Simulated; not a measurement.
# How long does CCSD(T) take for CH4AgSSi?

CH4AgSSi has 8 atoms, and is taken here as neutral and with spin multiplicity 2. A run at the CCSD(T)/def2-SVP level (101 basis functions) needed 18 s, on 2 threads of an AMD EPYC 9B45 (Zen 5).

Neighbour distances include: Ag–S 2.67 Å, Ag–Si 2.42 Å, Si–S 2.06 Å, Si–C 1.87 Å. Single points, computed with an electronic-structure code. Settings: unrestricted; core potential. Hardware for each run: 2 threads of an AMD EPYC 9B45 (Zen 5).
- PBE0 (def2-TZVPD, 202 functions; also forces): 5.1 s; energy −874.94004 hartree, dipole 2.82 D
- MP2 (def2-TZVPP, 227 functions; 11 frozen orbitals): 4.5 s; energy −873.98212 hartree, correlation energy −1.14452 hartree
- CCSD(T) (def2-SVP, 101 functions; 11 frozen orbitals): 18 s; energy −873.27355 hartree, correlation energy −0.75636 hartree

No ratio to PBE0/def2-TZVPD is drawn for MP2/def2-TZVPP or CCSD(T)/def2-SVP, since the runs differ in settings.

Another geometry was used too. Neighbour distances include: Ag–S 2.40 Å, Ag–Si 2.56 Å, Si–S 2.20 Å, Si–C 1.92 Å. Single point, computed with an electronic-structure code. Settings: def2-SVP (101 functions); unrestricted; no search from other starts; core potential. r²SCAN-D4 took 1.4 s on 2 threads of an AMD EPYC 9B45 (Zen 5). Result: energy −874.89705 hartree.

The CCSD(T)/def2-SVP run was launched with `dft run input.yaml --threads 2 --pin off --max-ram 4350MiB --events-out events.jsonl --progress --plain --runs-dir runs`.

Times are wall-clock times, each measured once on a shared host, where other jobs can slow it. The program was a development build of December 2026, and later builds may differ in speed. Unless noted, its times include a search for a lower state from other starts. Results belong to these settings; their convergence is not shown here.
